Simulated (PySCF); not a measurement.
# What ωB97X-D and B3LYP cost for CH10F4N4OSi4

CH10F4N4OSi4 (SMILES CO[SiH]1N[SiH](F)N[SiH](F)N[Si](F)(F)N1) has 24 atoms, and is taken here as neutral and with spin multiplicity 1. A run at the B3LYP/def2-SVP level (262 basis functions) took 29 s in PySCF, on 1 thread of an Intel Xeon 6975P-C (Granite Rapids). Every run below took under five minutes.

Neighbour distances include: Si–F 1.60 to 1.62 Å, Si–O 1.62 Å, Si–N 1.70 to 1.73 Å, C–O 1.40 Å. NMR calculation, computed with PySCF 2.14.0 (with in-house routines). Settings: pcSseg-1 (316 functions); density fitting; continuum solvent, water. ωB97X-D took 2.2 min on 1 thread of an Intel Xeon 6975P-C (Granite Rapids). Result: mean C shielding 135.2 ppm, mean H shielding 28.32 ppm, HOMO–LUMO gap 11.93 eV.

The geometry is the same as above. Single point, run with PySCF 2.14.0 (with in-house routines). Settings: def2-SVP (262 functions); density fitting; continuum solvent, water. B3LYP took 29 s on 1 thread of an Intel Xeon 6975P-C (Granite Rapids). Result: energy −1895.38793 hartree, HOMO–LUMO gap 7.81 eV, dipole 3.77 D.

Each time is the wall time of a single run on a host shared with other jobs, which makes it rough. Results belong to these settings; their convergence is not shown here.
